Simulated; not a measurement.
# CH3GeSi at 2 levels of theory: results, times and hardware

CH3GeSi has 6 atoms, and is taken here with a charge of +1 and with spin multiplicity 1. A run at the CCSD(T)/def2-TZVPP level (163 basis functions) needed 29 s, on 2 threads of an Arm Neoverse V2. Every run below took under a minute.

Neighbour distances include: Ge–Si 2.82 Å, Ge–C 1.99 Å, Si–C 1.88 Å, Ge–H 1.88 Å. Single points, computed with an electronic-structure code. Each run used 2 threads of an Arm Neoverse V2.
- PBE0 (def2-TZVPD, 161 functions; also forces): 3.6 s; energy −2405.65255 hartree, HOMO–LUMO gap 3.94 eV
- CCSD(T) (def2-TZVPP, 163 functions; 15 frozen orbitals): 29 s; energy −2404.14811 hartree, correlation energy −0.53489 hartree

No ratio is drawn from the two times, since the runs differ in settings.

The CCSD(T)/def2-TZVPP run was launched with `dft run input.yaml --threads 2 --pin off --max-ram 4350MiB --events-out events.jsonl --progress --plain --runs-dir runs`.

Each time is the wall time of a single run on a shared host, where other jobs can slow it. The program was a development build of December 2026, and later builds may differ in speed. Unless noted, its times include a search for a lower state from other starts. Results belong to these settings; their convergence is not shown here.
